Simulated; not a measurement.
C3H7NaO2: results and run times by method

C3H7NaO2 has 13 atoms, and is taken here as neutral and with spin multiplicity 1. A run at the r²SCAN-D4/def2-SVP level (120 basis functions) took 1.9 s, on 2 threads of an Intel Xeon Platinum 8488C (Sapphire Rapids).

Neighbour distances include: Na–O 1.90 to 2.11 Å, Na–C 2.62 to 2.92 Å, C–O 1.36 to 1.41 Å, C–C 1.52 to 1.57 Å. Single points, run with an electronic-structure code. Hardware for each run: 2 threads of an Intel Xeon Platinum 8488C (Sapphire Rapids).

Method     Basis                     Energy (hartree)  Wall time  Notes
r²SCAN-D4  def2-SVP (120 functions)  −430.83220        1.9 s      no search from other starts
HF         STO-3G (41 functions)     −423.83679        0.24 s

No ratio is drawn from the two times, since the runs differ in settings.

The r²SCAN-D4/def2-SVP run was launched with:
    dft run input.yaml --threads 2 --pin off --max-ram 4350MiB --events-out events.jsonl --progress --plain --runs-dir runs

Each time is the wall time of a single run on a host shared with other jobs, which makes it rough. The times of the program are those of a development build of December 2026. Unless noted, its times include a search for a lower state from other starts. The results hold for the settings shown, and need not be converged.
